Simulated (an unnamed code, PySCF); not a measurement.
# C3H10BNSi at 3 levels of theory: results, times and hardware

C3H10BNSi (SMILES C=CN([SiH3])BC) has 16 atoms, and is taken here as neutral and with spin multiplicity 1.

Neighbour distances include: Si–N 1.76 Å, C–N 1.40 Å, C–C 1.32 Å, B–N 1.41 Å. Single points, run with the unnamed code. Each run used 4 threads of an Arm Neoverse V1.

| Method | Basis | Energy (hartree) | Wall time | Notes |
| --- | --- | --- | --- | --- |
| r²SCAN-D4 | def2-SVP (138 functions) | −489.06449 | 1.5 s | no search from other starts |
| HF | STO-3G (44 functions) | −481.79345 | 0.16 s |  |

No ratio is drawn from the two times, since the runs differ in settings.

Another geometry was used too. Neighbour distances include: Si–N 1.76 Å, C–N 1.39 Å, C–C 1.33 Å, B–N 1.42 Å. NMR calculation with field gradients and fields on a grid, run with PySCF 2.14.0 (with in-house routines). Settings: pcSseg-1 (159 functions); density fitting; PBE0. Result: mean C shielding 103.0 ppm, mean H shielding 27.88 ppm, HOMO–LUMO gap 6.53 eV.

The r²SCAN-D4/def2-SVP run was launched with `dft run input.yaml --threads 4 --pin off --max-ram 7830MiB --events-out events.jsonl --progress --plain --runs-dir runs`.

Times are wall-clock times, each measured once on a host shared with other jobs, which makes it rough. The unnamed code was a development build of December 2026, and later builds may differ in speed. Unless noted, its times include a search for a lower state from other starts. Results belong to these settings; their convergence is not shown here.
